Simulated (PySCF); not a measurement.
C7H9Cl: results and run times by method

C7H9Cl (SMILES ClC1C=C1C1CCC1) has 17 atoms, and is taken here as neutral and with spin multiplicity 1. An NMR calculation at the PBE0/pcSseg-1 level (188 basis functions) took 41 s in PySCF, on 1 thread of an Intel Xeon Platinum 8488C (Sapphire Rapids). Every run below took under a minute.

Neighbour distances: C–Cl 1.80 Å, C–C 1.31 to 1.55 Å, C–H 1.06 to 1.09 Å. NMR calculations with field gradients, computed with PySCF 2.14.0 (with in-house routines). Settings: pcSseg-1 (188 functions); density fitting. Hardware for each run: 1 thread of an Intel Xeon Platinum 8488C (Sapphire Rapids).

Method  Mean C shielding (ppm)  Mean H shielding (ppm)  HOMO–LUMO gap (eV)  Wall time  Notes
OPBE    130.4                   28.34                   5.37                26 s       continuum solvent, dimethylsulfoxide
PBE0    128.6                   28.53                   7.37                41 s       also fields on a grid
X3LYP   122.8                   28.62                   7.06                36 s

No ratio to OPBE is drawn for PBE0 or X3LYP, since the runs differ in settings.

Each time is the wall time of a single run on a host shared with other jobs, which makes it rough. The results hold for the settings shown, and need not be converged.
